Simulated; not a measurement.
CH5ClOSi: results and run times by method

CH5ClOSi has 9 atoms, and is taken here as neutral and with spin multiplicity 1. A run at the CCSD(T)/def2-TZVPP level (216 basis functions) took 50 s, on 4 threads of an Arm Neoverse V2. Every run below took under a minute.

Neighbour distances include: Si–O 1.65 Å, Si–C 1.90 Å, C–O 1.46 Å, Cl–H 1.54 Å. No bond of normal length joins CH4OSi and HCl, which come within 1.57 Å. The geometry comes from a search for a transition state. Single points, computed with an electronic-structure code. Each one ran with 4 threads of an Arm Neoverse V2.

Method     Basis                       Energy (hartree)  Correlation energy (hartree)  HOMO–LUMO gap (eV)  Wall time  Notes
BLYP-D4    def2-TZVPP (216 functions)  −866.03306        –                             –                   1.5 s
PBE-D4     def2-TZVPP (216 functions)  −865.59751        –                             –                   1.4 s
B97M-V     def2-TZVPP (216 functions)  −865.84168        –                             –                   6.5 s
r²SCAN-D4  def2-TZVPP (216 functions)  −865.94653        –                             –                   3.0 s
HF         STO-3G (33 functions)       −854.20808        –                             –                   0.10 s
B3LYP-D4   def2-TZVPP (216 functions)  −866.10901        –                             –                   1.9 s
PBE0-D4    def2-TZVPP (216 functions)  −865.66219        –                             7.04                2.0 s
ωB97M-V    def2-TZVPP (216 functions)  −865.96318        –                             –                   6.0 s
PBE-QIDH   def2-TZVPP (216 functions)  −865.46936        –                             –                   3.6 s      12 frozen orbitals
MP2        def2-QZVPP (404 functions)  −864.92051        −0.81367                      –                   13 s       12 frozen orbitals
RPA@PBE    def2-TZVPP (216 functions)  −865.26359        −1.24145                      –                   3.4 s      12 frozen orbitals
CCSD(T)    def2-TZVPP (216 functions)  −864.90334        −0.82453                      –                   50 s       12 frozen orbitals

At the same numerical settings on the same kind of machine, PBE-QIDH/def2-TZVPP took about 2.6 times as long as PBE-D4/def2-TZVPP, RPA@PBE/def2-TZVPP about 2.4 times and CCSD(T)/def2-TZVPP about 36 times. No ratio to PBE-D4/def2-TZVPP is drawn for MP2/def2-QZVPP, since the runs differ in settings.

The CCSD(T)/def2-TZVPP run was launched with:
    dft run in.yaml --threads 4 --pin off --events-out ev --progress --plain --max-ram 9574MiB

Each time is the wall time of a single run on a shared host, where other jobs can slow it. The times of the program are those of a development build of December 2026. Unless noted, its times include a search for a lower state from other starts. Results belong to these settings; their convergence is not shown here.
